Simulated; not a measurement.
# CH3F3OSn at 3 levels of theory: results, times and hardware

CH3F3OSn (SMILES FC[OH+][Sn-]([F])[F]) has 9 atoms, and is taken here as neutral and with spin multiplicity 1. A run at the CCSD(T)/def2-SVP level (111 basis functions) finished in 23 s, on 2 threads of an Arm Neoverse V2. Every run below took under a minute.

Neighbour distances include: Sn–F 1.97 to 2.01 Å, Sn–O 2.42 Å, C–F 1.35 Å, C–O 1.40 Å. Single points, computed with an electronic-structure code. Settings: core potential. Hardware for each run: 2 threads of an Arm Neoverse V2.

| Method | Basis | Energy (hartree) | Correlation energy (hartree) | HOMO–LUMO gap (eV) | Dipole (D) | Wall time | Notes |
| --- | --- | --- | --- | --- | --- | --- | --- |
| PBE0 | def2-SVPD (168 functions) | −628.36988 | – | 6.59 | 2.83 | 6.0 s | also forces |
| MP2 | def2-TZVPP (247 functions) | −627.90667 | −1.48243 | – | – | 7.2 s | 9 frozen orbitals |
| CCSD(T) | def2-SVP (111 functions) | −626.92862 | −1.03352 | – | – | 23 s | 9 frozen orbitals |

No ratio to PBE0/def2-SVPD is drawn for MP2/def2-TZVPP or CCSD(T)/def2-SVP, since the runs differ in settings.

The CCSD(T)/def2-SVP run was launched with `dft run input.yaml --threads 2 --pin off --max-ram 4350MiB --events-out events.jsonl --progress --plain --runs-dir runs`.

Times are wall-clock times, each measured once on a shared host, where other jobs can slow it. The program was a development build of December 2026, and later builds may differ in speed. Unless noted, its times include a search for a lower state from other starts. The results hold for the settings shown, and need not be converged.
